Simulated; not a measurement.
# Timings for C3H2F4S: HF and r²SCAN

C3H2F4S (SMILES C=C(F)SC(F)(F)F) has 10 atoms, and is taken here as neutral and with spin multiplicity 1. A run at the r²SCAN-D4/def2-SVP level (126 basis functions) took 1.9 s, on 2 threads of an Intel Xeon at 2.7 GHz. Every run below took under ten seconds.

Neighbour distances: C–S 1.78 to 1.84 Å, C–F 1.33 Å, C–C 1.32 Å, C–H 1.07 Å. Single points, computed with an electronic-structure code. Each one ran with 2 threads of an Intel Xeon at 2.7 GHz.

| Method | Basis | Energy (hartree) | Wall time | Notes |
| --- | --- | --- | --- | --- |
| r²SCAN-D4 | def2-SVP (126 functions) | −912.27330 | 1.9 s | no search from other starts |
| HF | STO-3G (46 functions) | −898.67663 | 0.32 s |  |

No ratio is drawn from the two times, since the runs differ in settings.

The r²SCAN-D4/def2-SVP run was launched with `dft run input.yaml --threads 2 --pin off --max-ram 4350MiB --events-out events.jsonl --progress --plain --runs-dir runs`.

Each time is the wall time of a single run on a host shared with other jobs, which makes it rough. The times of the program are those of a development build of December 2026. Unless noted, its times include a search for a lower state from other starts. Results belong to these settings; their convergence is not shown here.
